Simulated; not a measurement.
# C6H9NO: results and run times by method

C6H9NO (SMILES CC(O)=NC1C2CC21) has 17 atoms, and is taken here as neutral and with spin multiplicity 1. A run at the CCSD(T)/def2-SVP level (157 basis functions) took 72 s, on 2 threads of an Intel Xeon at 2.7 GHz. Every run below took under five minutes.

Neighbour distances include: C–O 1.35 Å, C–N 1.27 to 1.42 Å, C–C 1.48 to 1.51 Å, O–H 0.97 Å. Single points, run with an electronic-structure code. Hardware for each run: 2 threads of an Intel Xeon at 2.7 GHz.
- MP2 (def2-TZVPP, 374 functions; 8 frozen orbitals): 21 s; energy −363.23178 hartree, correlation energy −1.42597 hartree
- CCSD(T) (def2-SVP, 157 functions; 8 frozen orbitals): 72 s; energy −362.66230 hartree, correlation energy −1.26315 hartree

No cost ratio is given, since the runs differ in settings.

Another geometry was used too. Neighbour distances include: C–O 1.35 Å, C–N 1.26 to 1.42 Å, C–C 1.49 to 1.51 Å, O–H 0.97 Å. Single point, computed with an electronic-structure code. Settings: def2-SVP (157 functions); no search from other starts. r²SCAN-D4 took 3.9 s on 2 threads of an Intel Xeon at 2.7 GHz. Result: energy −363.47114 hartree, HOMO–LUMO gap 5.65 eV.

The CCSD(T)/def2-SVP run was launched with `dft run input.yaml --threads 2 --pin off --max-ram 5220MiB --events-out events.jsonl --progress --plain --runs-dir runs`.

Each time is the wall time of a single run on a host shared with other jobs, which makes it rough. The program was a development build of December 2026, and later builds may differ in speed. Unless noted, its times include a search for a lower state from other starts. The results hold for the settings shown, and need not be converged.
